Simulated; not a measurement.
What r²SCAN and CCSD(T) cost for C2HOZn

C2HOZn (SMILES [O-]C#[C][ZnH]) has 5 atoms, and is taken here with a charge of −1 and with spin multiplicity 1. A run at the CCSD(T)/def2-SVPD level (105 basis functions) needed 28 s, on 1 thread of an AMD EPYC (Zen 3).

Neighbour distances: Zn–C 1.82 Å, C–O 1.23 Å, C–C 1.28 Å, Zn–H 1.56 Å. Single points, run with an electronic-structure code. Each run used 1 thread of an AMD EPYC (Zen 3).

Method   Basis                        Energy (hartree)  Correlation energy (hartree)  HOMO–LUMO gap (eV)  Wall time  Notes
PBE0     def2-TZVPD (174 functions)   −1931.06221       –                             3.84                21 s       also forces
MP2      def2-TZVPPD (198 functions)  −1930.40284       −1.40429                      –                   19 s       8 frozen orbitals
CCSD(T)  def2-SVPD (105 functions)    −1929.46252       −0.87531                      –                   28 s       8 frozen orbitals

No ratio to PBE0/def2-TZVPD is drawn for MP2/def2-TZVPPD or CCSD(T)/def2-SVPD, since the runs differ in settings.

Another geometry was used too. Neighbour distances: Zn–C 1.84 Å, C–O 1.22 Å, C–C 1.23 Å, Zn–H 1.59 Å. Single point, computed with an electronic-structure code. Settings: def2-SVPD (105 functions); no search from other starts. r²SCAN-D4 took 8.8 s on 1 thread of an AMD EPYC (Zen 3). Result: energy −1930.97619 hartree.

The CCSD(T)/def2-SVPD run was launched with:
    dft run input.yaml --threads 1 --pin off --max-ram 2610MiB --events-out events.jsonl --progress --plain --runs-dir runs

Times are wall-clock times, each measured once on a host shared with other jobs, which makes it rough. The program was a development build of December 2026, and later builds may differ in speed. Unless noted, its times include a search for a lower state from other starts. The results hold for the settings shown, and need not be converged.
